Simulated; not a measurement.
# The cost of calculations on GeSi2H4F

GeSi2H4F (SMILES F[SiH]=[Ge+][SiH3]) has 8 atoms, and is taken here with a charge of +1 and with spin multiplicity 1. A run at the PBE0/def2-TZVPD level (216 basis functions) finished in 5.7 s, on 2 threads of an Intel Xeon Platinum 8259CL (Cascade Lake). Every run below took under ten seconds.

Neighbour distances: Ge–Si 2.39 to 2.50 Å, Si–F 1.61 Å, Si–H 1.47 Å. Single points, run with an electronic-structure code. Each run used 2 threads of an Intel Xeon 6975P-C (Granite Rapids).
- r²SCAN-D4 (def2-SVP, 102 functions; no search from other starts): 1.0 s; energy −2757.31447 hartree, HOMO–LUMO gap 1.97 eV
- HF (STO-3G, 45 functions): 0.18 s; energy −2723.10417 hartree

No ratio is drawn from the two times, since the runs differ in settings.

Another geometry was used too. Neighbour distances: Ge–Si 2.37 to 2.51 Å, Si–F 1.65 Å, Si–H 1.51 Å. Single point, computed with an electronic-structure code. Settings: def2-TZVPD (216 functions). PBE0 took 5.7 s on 2 threads of an Intel Xeon Platinum 8259CL (Cascade Lake). Result: energy −2757.39763 hartree.

The PBE0/def2-TZVPD run was launched with `dft run input.yaml --threads 2 --pin off --max-ram 4350MiB --events-out events.jsonl --progress --plain --runs-dir runs`.

Times are wall-clock times, each measured once on a host shared with other jobs, which makes it rough. The times of the program are those of a development build of December 2026. Unless noted, its times include a search for a lower state from other starts. The results hold for the settings shown, and need not be converged.
